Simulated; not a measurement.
# VAl15N16: results and run times by method

The system is a supercell of composition VAl15N16. A run at the r²SCAN level (32 atoms, 1×1×1 shifted k mesh) finished in 19 s, on one NVIDIA H100 GPU and 2 threads of an AMD EPYC 7R13 (Zen 3).

Cell: 32 atoms, edges of 6.260, 6.260 and 10.036 Å, angles of 90°, 90° and 120°, 10.65 Å³ per atom. Single points with forces, computed with an electronic-structure code. Settings: a 1×1×1 shifted k mesh; spin-polarised; total moment held. Hardware for each run: one NVIDIA H100 GPU and 2 threads of an AMD EPYC 7R13 (Zen 3).
- LDA (plane waves to 420 eV with PAW (an earlier set)): 18 s; gap 0.64 eV, largest force 0.259 eV/Å, net moment 2.00 μB
- PBE (plane waves to 550 eV with PAW (an earlier set)): 14 s; gap 1.01 eV, largest force 0.026 eV/Å, net moment 2.00 μB
- r²SCAN (plane waves to 500 eV with PAW (an earlier set)): 19 s; gap 1.79 eV, largest force 0.196 eV/Å, net moment 2.00 μB

No ratio to PBE is drawn for r²SCAN, since the runs differ in settings.

Times are wall-clock times, each measured once on a host shared with other jobs, which makes it rough. Other jobs may have used the GPU too. The times of the program are those of a development build of December 2026. With spin, its times can include a search for a lower state. Gaps lie between the cell's highest filled and lowest empty level on the k mesh. The 1×1×1 mesh is coarse, and a denser one would cost more. Some runs may not have reached the lowest state. The results hold for the settings shown, and need not be converged.
